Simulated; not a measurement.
# The cost of calculations on ZnSi2ClF2

ZnSi2ClF2 (SMILES F[Si+](F)[Zn][Si]Cl) has 6 atoms, and is taken here with a charge of +1 and with spin multiplicity 3, which need not be its ground state. A run at the r²SCAN-D4/def2-SVP level (113 basis functions) finished in 9.9 s, on 2 threads of an Intel Xeon Platinum 8259CL (Cascade Lake). Every run below took under a minute.

Neighbour distances: Zn–Si 2.43 to 2.56 Å, Si–Cl 1.99 Å, Si–F 1.60 to 1.61 Å. Single points, run with an electronic-structure code. Settings: unrestricted. Each one ran with 2 threads of an Intel Xeon Platinum 8259CL (Cascade Lake).

| Method | Basis | Energy (hartree) | Wall time | Notes |
| --- | --- | --- | --- | --- |
| r²SCAN-D4 | def2-SVP (113 functions) | −3017.11043 | 9.9 s | no search from other starts |
| HF | STO-3G (55 functions) | −2979.15484 | 52 s |  |

No cost ratio is given, since the runs differ in settings. ⟨S²⟩ of the unrestricted determinant reaches 3.77, against 2.00 for a pure spin state.

The r²SCAN-D4/def2-SVP run was launched with `dft run input.yaml --threads 2 --pin off --max-ram 4350MiB --events-out events.jsonl --progress --plain --runs-dir runs`.

Times are wall-clock times, each measured once on a shared host, where other jobs can slow it. The times of the program are those of a development build of December 2026. Unless noted, its times include a search for a lower state from other starts. The results hold for the settings shown, and need not be converged.
